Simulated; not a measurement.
MgTa2B2H2 at 2 levels of theory: results, times and hardware

The system is a crystal of composition MgTa2B2H2. A run at the r²SCAN level (7 atoms, 10×10×10 k mesh) needed 27 s, on 1 thread of an Intel Xeon Platinum 8488C (Sapphire Rapids).

Cell: 7 atoms, space group Cmmm, edges of 7.719, 7.719 and 3.210 Å, angles of 90°, 90° and 157.6°, 10.43 Å³ per atom. Single points with forces and stress, run with an electronic-structure code. Settings: a 10×10×10 k mesh; no spin polarisation. Each run used 1 thread of an Intel Xeon Platinum 8488C (Sapphire Rapids).

Method  Basis        Gap (eV)  Pressure (GPa)  Largest force (eV/Å)  Wall time  Notes
PBE     PAW, 420 eV  none      0.0             0.000                 2.5 min    also bands on a path, DOS, Bader charges, populations and fields on a grid
r²SCAN  PAW, 500 eV  none      −2.4            0.092                 27 s

No ratio is drawn from the two times, since the runs differ in settings.

The r²SCAN run was launched with:
    dft run input.yaml --threads 1 --pin off --max-ram 2560MiB --backend cpu --events-out ev --progress --plain --runs-dir out

Times are wall-clock times, each measured once on a shared host, where other jobs can slow it. The program was a development build of December 2026, and later builds may differ in speed. The results hold for the settings shown, and need not be converged.
